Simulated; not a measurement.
# How long does PBE0 take for Pb4Te5?

Pb4Te5 has 9 atoms, and is taken here as neutral and with spin multiplicity 3, which need not be its ground state. A run at the PBE0-D4/def2-SVP level (234 basis functions) took 57 s, on 4 threads of an Intel Xeon at 2.7 GHz.

Neighbour distances: Pb–Te 2.95 to 3.07 Å, Te–Te 2.75 Å. Single points, run with an electronic-structure code. Settings: def2-SVP (234 functions); unrestricted; no search from other starts; core potential. Each run used 4 threads of an Intel Xeon at 2.7 GHz.

| Method | Energy (hartree) | Wall time | Notes |
| --- | --- | --- | --- |
| PBE-D4 | −2112.14753 | 23 s | started from an earlier run |
| r²SCAN-D4 | −2112.89971 | 47 s | started from an earlier run |
| PBE0-D4 | −2112.09319 | 57 s |  |

No ratio to PBE-D4 is drawn for r²SCAN-D4 or PBE0-D4, because of different settings or a start from an earlier run.

The PBE0-D4 run was launched with `dft run in.yaml --threads 4 --pin off --events-out ev --progress --plain --max-ram 6963MiB`.

Times are wall-clock times, each measured once on a shared host, where other jobs can slow it. The times of the program are those of a development build of December 2026. The results hold for the settings shown, and need not be converged.
